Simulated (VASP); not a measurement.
# What PBE and r²SCAN cost for CuH4

The system is a crystal of composition CuH4. A run at the r²SCAN level (5 atoms, 8×8×16 k mesh) needed 28 min in VASP, with 1 MPI rank on an AMD EPYC (Zen 5).

Cell: 5 atoms, space group Cmmm, edges of 5.345, 5.345 and 2.404 Å, angles of 90°, 90° and 112.3°, 12.71 Å³ per atom. Single points with forces and stress, computed with VASP 6.6.1. Settings: an 8×8×16 k mesh.
- PBE (plane waves to 520 eV with PAW (Cu, H); no spin polarisation): 1.8 min with 1 MPI rank on an Intel Xeon Platinum 8488C (Sapphire Rapids); no gap, pressure −0.1 GPa, largest force 0.018 eV/Å
- r²SCAN (plane waves to 660 eV with PAW (Cu, H); spin-polarised; also populations): 28 min with 1 MPI rank on an AMD EPYC (Zen 5); no gap, pressure −1.4 GPa, largest force 0.267 eV/Å

No cost ratio is given, since the runs differ in hardware and settings. The time of r²SCAN includes a first step with PBE, which took 7.8 min. A busy host probably lengthened the run of PBE.

Each step of the r²SCAN run was launched with `mpirun -np 1 vasp_std > vasp.out`.

Times are wall-clock times, each measured once on a shared host, where other jobs can slow it. Results belong to these settings; their convergence is not shown here.
